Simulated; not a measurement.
The cost of calculations on C22H13AgS

C22H13AgS (SMILES [Ag][S]c1ccc(C#Cc2ccc(C#Cc3ccccc3)cc2)cc1) has 37 atoms, and is taken here as neutral and with spin multiplicity 1. A run at the RPA@PBE/def2-SVP level (422 basis functions) took 7.0 s, on one NVIDIA H100 GPU and 2 threads of an AMD EPYC 7R13 (Zen 3), building on an earlier run. Every run below took under ten seconds.

Neighbour distances: Ag–S 2.35 Å, C–S 1.78 Å, C–C 1.23 to 1.42 Å, C–H 1.10 Å. Single points, computed with an electronic-structure code. Settings: no search from other starts. Each one ran with one NVIDIA H100 GPU and 2 threads of an AMD EPYC 7R13 (Zen 3).

Method        Basis                      Energy (hartree)  Correlation energy (hartree)  HOMO–LUMO gap (eV)  Dipole (D)  Wall time  Notes
PBE-D4        def2-TZVP (837 functions)  −1390.39484       –                             1.39                3.13        7.5 s      density fitting; core potential; started from an earlier run; also forces
r²SCAN-D4     def2-TZVP (837 functions)  −1391.12704       –                             1.62                –           5.5 s      density fitting; core potential; started from an earlier run
HF            STO-3G (159 functions)     −6370.00361       –                             8.86                –           2.2 s
CAM-B3LYP-D4  def2-TZVP (837 functions)  −1391.09782       –                             4.46                –           7.5 s      density fitting; core potential; started from an earlier run
PBE0-D4       def2-TZVP (837 functions)  −1390.45324       –                             2.74                –           4.4 s      density fitting; core potential; started from an earlier run
B2PLYP        def2-TZVP (837 functions)  −1390.56195       –                             –                   –           8.5 s      27 frozen orbitals; density fitting; core potential; started from an earlier run
MP2           def2-SVP (422 functions)   −1386.74017       −3.28308                      –                   –           7.0 s      27 frozen orbitals; core potential; started from an earlier run
RPA@PBE       def2-SVP (422 functions)   −1388.25713       −4.99043                      –                   –           7.0 s      27 frozen orbitals; core potential; started from an earlier run

No ratio to PBE-D4/def2-TZVP is drawn for the higher levels, since the runs differ in settings.

The RPA@PBE/def2-SVP run was launched with:
    dft run in.yaml --threads 2 --pin off --events-out ev --progress --plain --max-ram 32768MiB --backend cuda --devices 0, --max-vram 18GiB

Each time is the wall time of a single run on a host shared with other jobs, which makes it rough. Other jobs may have used the GPU too. The times of the program are those of a development build of December 2026. Results belong to these settings; their convergence is not shown here.
